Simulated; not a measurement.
C2H4F2OSi: results and run times by method

C2H4F2OSi (SMILES O=CC(F)(F)[SiH3]) has 10 atoms, and is taken here as neutral and with spin multiplicity 1. A run at the CCSD(T)/def2-TZVPP level (253 basis functions) needed 4.2 min, on 4 threads of an Arm Neoverse V1. Every run below took under five minutes.

Neighbour distances include: Si–C 1.94 Å, C–F 1.36 to 1.37 Å, C–O 1.19 Å, C–C 1.52 Å. Single points, computed with an electronic-structure code. Each one ran with 4 threads of an Arm Neoverse V1.

Method     Basis                       Energy (hartree)  Correlation energy (hartree)  HOMO–LUMO gap (eV)  Dipole (D)  Wall time  Notes
PBE-D4     def2-TZVPP (253 functions)  −642.63577        –                             3.39                2.27        2.6 s      also forces
r²SCAN-D4  def2-TZVPP (253 functions)  −642.95515        –                             3.89                2.39        5.5 s      also forces
B3LYP-D4   def2-TZVPP (253 functions)  −643.18029        –                             5.64                2.49        4.8 s      also forces
PBE0-D4    def2-TZVPP (253 functions)  −642.66299        –                             6.11                –           3.1 s
ωB97X-V    def2-TZVPP (253 functions)  −642.98544        –                             10.92               –           8.0 s
B2PLYP     def2-TZVPP (253 functions)  −642.80168        –                             –                   –           6.5 s      10 frozen orbitals
MP2        def2-QZVPP (475 functions)  −642.14778        −1.25888                      –                   –           25 s       10 frozen orbitals
CCSD(T)    def2-TZVPP (253 functions)  −642.10157        −1.23698                      –                   –           4.2 min    10 frozen orbitals

At the same numerical settings on the same kind of machine, r²SCAN-D4/def2-TZVPP took about 2.2 times as long as PBE-D4/def2-TZVPP, and B3LYP-D4/def2-TZVPP about 1.9 times. No ratio to PBE-D4/def2-TZVPP is drawn for the other higher levels, since the runs differ in settings.

The CCSD(T)/def2-TZVPP run was launched with:
    dft run in.yaml --threads 4 --pin off --events-out ev --progress --plain --max-ram 10444MiB

Each time is the wall time of a single run on a host shared with other jobs, which makes it rough. The times of the program are those of a development build of December 2026. Unless noted, its times include a search for a lower state from other starts. Results belong to these settings; their convergence is not shown here.
